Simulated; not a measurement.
BSiH2OICl: results and run times by method

BSiH2OICl (SMILES Cl[Si]=[O+][BH2-]I) has 7 atoms, and is taken here as neutral and with spin multiplicity 2. A run at the r²SCAN-D4/def2-SVP level (100 basis functions) finished in 4.5 s, on 2 threads of an Arm Neoverse V1. Every run below took under ten seconds.

Neighbour distances include: B–I 2.24 Å, Si–Cl 2.02 Å, Si–O 1.56 Å, B–O 1.43 Å. Single points, computed with an electronic-structure code. Settings: unrestricted. Hardware for each run: 2 threads of an Arm Neoverse V1.

Method     Basis                     Energy (hartree)  Wall time  Notes
r²SCAN-D4  def2-SVP (100 functions)  −1148.41667       4.5 s      no search from other starts; core potential
HF         STO-3G (57 functions)     −7690.30531       3.3 s

No cost ratio is given, since the runs differ in settings.

The r²SCAN-D4/def2-SVP run was launched with:
    dft run input.yaml --threads 2 --pin off --max-ram 4350MiB --events-out events.jsonl --progress --plain --runs-dir runs

Each time is the wall time of a single run on a host shared with other jobs, which makes it rough. The program was a development build of December 2026, and later builds may differ in speed. Unless noted, its times include a search for a lower state from other starts. The results hold for the settings shown, and need not be converged.
